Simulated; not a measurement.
# KSr7Zr8O24 at 2 levels of theory: results, times and hardware

The system is a supercell of composition KSr7Zr8O24 with a charge of −1 per cell. A relaxation of the atoms at the HSE06 level (40 atoms, 1×1×1 shifted k mesh) needed 11 s, on one NVIDIA GB200 GPU and 8 threads of an Arm Neoverse V2. Every run below took under a minute.

Starting cell: 40 atoms, edges of 8.260 Å, angles of 90°, 14.09 Å³ per atom. Relaxation of the atoms, run with an electronic-structure code. Further output: populations and analysis of states. Settings: plane waves to 420 eV with PAW; a 1×1×1 shifted k mesh; no spin polarisation; symmetry off. HSE06 took 11 s on one NVIDIA GB200 GPU and 8 threads of an Arm Neoverse V2. Result: gap 5.85 eV.

Starting cell: 40 atoms, edges of 8.260 Å, angles of 90°, 14.09 Å³ per atom. Its atoms' positions may differ from those above. Relaxation of the atoms, computed with an electronic-structure code. Further output: populations. Settings: plane waves to 420 eV with PAW; a 1×1×1 shifted k mesh; no spin polarisation; symmetry off. PBEsol took 4.3 s on one NVIDIA GB200 GPU and 8 threads of an Arm Neoverse V2. Result: gap 4.19 eV.

The HSE06 run was launched with `dft run in.yaml --threads 8 --pin off --max-ram 118750MiB --runs-dir r --events-out ev --progress --plain --backend cuda --devices 0, --max-vram 170GiB`.

Times are wall-clock times, each measured once on a host shared with other jobs, which makes it rough. Other jobs may have used the GPU too. The program was a development build of December 2026, and later builds may differ in speed. Gaps lie between the cell's highest filled and lowest empty level on the k mesh. The 1×1×1 mesh is coarse, and a denser one would cost more. Results belong to these settings; their convergence is not shown here.
